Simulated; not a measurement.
# The cost of calculations on C4H10BNSi

C4H10BNSi (SMILES CCNBC#C[SiH3]) has 17 atoms, and is taken here as neutral and with spin multiplicity 1. A run at the r²SCAN-D4/def2-SVP level (152 basis functions) took 2.3 s, on 4 threads of an Arm Neoverse V1.

Neighbour distances include: Si–C 1.84 Å, C–N 1.45 Å, C–C 1.21 to 1.53 Å, B–N 1.38 Å. Single points, computed with an electronic-structure code. Each one ran with 4 threads of an Arm Neoverse V1.

| Method | Basis | Energy (hartree) | Wall time | Notes |
| --- | --- | --- | --- | --- |
| r²SCAN-D4 | def2-SVP (152 functions) | −527.08769 | 2.3 s | no search from other starts |
| HF | STO-3G (49 functions) | −519.17297 | 0.20 s |  |

No ratio is drawn from the two times, since the runs differ in settings.

The r²SCAN-D4/def2-SVP run was launched with `dft run input.yaml --threads 4 --pin off --max-ram 7830MiB --events-out events.jsonl --progress --plain --runs-dir runs`.

Each time is the wall time of a single run on a shared host, where other jobs can slow it. The times of the program are those of a development build of December 2026. Unless noted, its times include a search for a lower state from other starts. Results belong to these settings; their convergence is not shown here.
